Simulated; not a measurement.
TiFe2Ga at 2 levels of theory: results, times and hardware

The system is a crystal of composition TiFe2Ga. A relaxation of cell and atoms at the r²SCAN level (4 atoms, 14×14×14 k mesh) finished in 5.3 min, on 1 thread of an Arm Neoverse V1. Every run below took under ten minutes.

Starting cell: 4 atoms, space group Fm-3m, edges of 4.121 Å, angles of 60°, 12.38 Å³ per atom. Relaxations of cell and atoms, computed with an electronic-structure code. Further output: populations. Settings: a 14×14×14 k mesh; spin-polarised.

Method  Basis        Relaxed volume (Å³/atom)  Gap (eV)  Net moment (μB)  Wall time  Hardware
PBE     PAW, 420 eV  12.38                     none      0.89             83 s       1 thread, Arm Neoverse V2
r²SCAN  PAW, 500 eV  12.10                     none      0.94             5.3 min    1 thread, Arm Neoverse V1

No ratio is drawn from the two times, since the runs differ in hardware and settings.

The r²SCAN run was launched with:
    dft run input.yaml --threads 1 --pin off --max-ram 2560MiB --backend cpu --events-out ev --progress --plain --runs-dir out

Each time is the wall time of a single run on a shared host, where other jobs can slow it. The program was a development build of December 2026, and later builds may differ in speed. With spin, its times can include a search for a lower state. Some runs may not have reached the lowest state. The results hold for the settings shown, and need not be converged.
